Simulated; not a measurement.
# Timings for Hg3In: PBE and r²SCAN

The system is a crystal of composition Hg3In. A relaxation of cell and atoms at the r²SCAN level (4 atoms, 10×10×10 k mesh) finished in 2.0 min, on 1 thread of a virtual AMD Turin (Zen 5). Every run below took under five minutes.

Starting cell: 4 atoms, space group Pm-3m, edges of 4.838 Å, angles of 90°, 28.31 Å³ per atom. Relaxations of cell and atoms, computed with an electronic-structure code. Settings: a 10×10×10 k mesh; no spin polarisation.

| Method | Basis | Relaxed volume (Å³/atom) | Gap (eV) | Wall time | Hardware |
| --- | --- | --- | --- | --- | --- |
| PBE | PAW, 420 eV | 27.21 | none | 49 s | 1 thread, Arm Neoverse V2 |
| r²SCAN | PAW, 500 eV | 25.94 | none | 2.0 min | 1 thread, virtual AMD Turin (Zen 5) |

No ratio is drawn from the two times, since the runs differ in hardware and settings.

The r²SCAN run was launched with `dft run input.yaml --threads 1 --pin off --max-ram 3072MiB --backend cpu --events-out ev --progress --plain --runs-dir out`.

Times are wall-clock times, each measured once on a shared host, where other jobs can slow it. The program was a development build of December 2026, and later builds may differ in speed. Results belong to these settings; their convergence is not shown here.
